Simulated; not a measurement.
# C5H15GaN2O at 8 levels of theory: results, times and hardware

C5H15GaN2O has 24 atoms, and is taken here as neutral and with spin multiplicity 1. A run at the CCSD(T)/def2-TZVPP level needed 49 s, on one NVIDIA H100 GPU and 4 threads of an AMD EPYC 7R13 (Zen 3). Every run below took under a minute.

Neighbour distances include: Ga–O 1.79 Å, Ga–N 1.81 to 1.82 Å, C–O 1.39 Å, C–N 1.44 Å. Single points, run with an electronic-structure code. Settings: def2-TZVPP. Hardware for each run: one NVIDIA H100 GPU and 4 threads of an AMD EPYC 7R13 (Zen 3).

| Method | Energy (hartree) | Dipole (D) | Wall time | Notes |
| --- | --- | --- | --- | --- |
| PBE-D4 | −2308.54714 | 1.29 | 2.2 s | also forces |
| r²SCAN-D4 | −2309.08623 | 1.33 | 2.4 s | also forces |
| B3LYP-D4 | −2309.41233 | 1.36 | 2.2 s | also forces |
| PBE0-D4 | −2308.62452 | 1.36 | 2.2 s | also forces |
| ωB97M-V | −2309.02812 | 1.37 | 4.1 s | also forces |
| B2PLYP | −2308.62498 | – | 3.1 s |  |
| MP2 | −2307.02085 | – | 2.0 s |  |
| CCSD(T) | −2307.15749 | – | 49 s |  |

No ratio to PBE-D4 is drawn for the higher levels, because of different settings or a GPU on a shared host.

Each time is the wall time of a single run on a host shared with other jobs, which makes it rough. Other jobs may have used the GPU too. The times of the program are those of a development build of December 2026. Unless noted, its times include a search for a lower state from other starts. The results hold for the settings shown, and need not be converged.
